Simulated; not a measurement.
# VF3 at 3 levels of theory: results, times and hardware

VF3 has 4 atoms, and is taken here with a charge of −1 and with spin multiplicity 4, which need not be its ground state. A run at the PBE0-D4/def2-TZVPD level (168 basis functions) needed 1.8 s, on 4 threads of an Intel Xeon Platinum 8488C (Sapphire Rapids), building on an earlier run. Every run below took under ten seconds.

Neighbour distances: V–F 1.74 to 1.75 Å. Single points, computed with an electronic-structure code. Settings: def2-TZVPD (168 functions); unrestricted; no search from other starts; started from an earlier run. Each one ran with 4 threads of an Intel Xeon Platinum 8488C (Sapphire Rapids).

| Method | Energy (hartree) | Wall time |
| --- | --- | --- |
| PBE-D4 | −1243.38546 | 1.1 s |
| r²SCAN-D4 | −1243.73912 | 2.2 s |
| PBE0-D4 | −1243.38992 | 1.8 s |

No ratio to PBE-D4 is drawn for r²SCAN-D4 or PBE0-D4, because of a start from an earlier run. The highest filled level lies above zero in at least one run, where the extra charge is then held only by the finite basis.

The PBE0-D4 run was launched with `dft run in.yaml --threads 4 --pin off --events-out ev --progress --plain --max-ram 3916MiB`.

Times are wall-clock times, each measured once on a shared host, where other jobs can slow it. The program was a development build of December 2026, and later builds may differ in speed. Results belong to these settings; their convergence is not shown here.
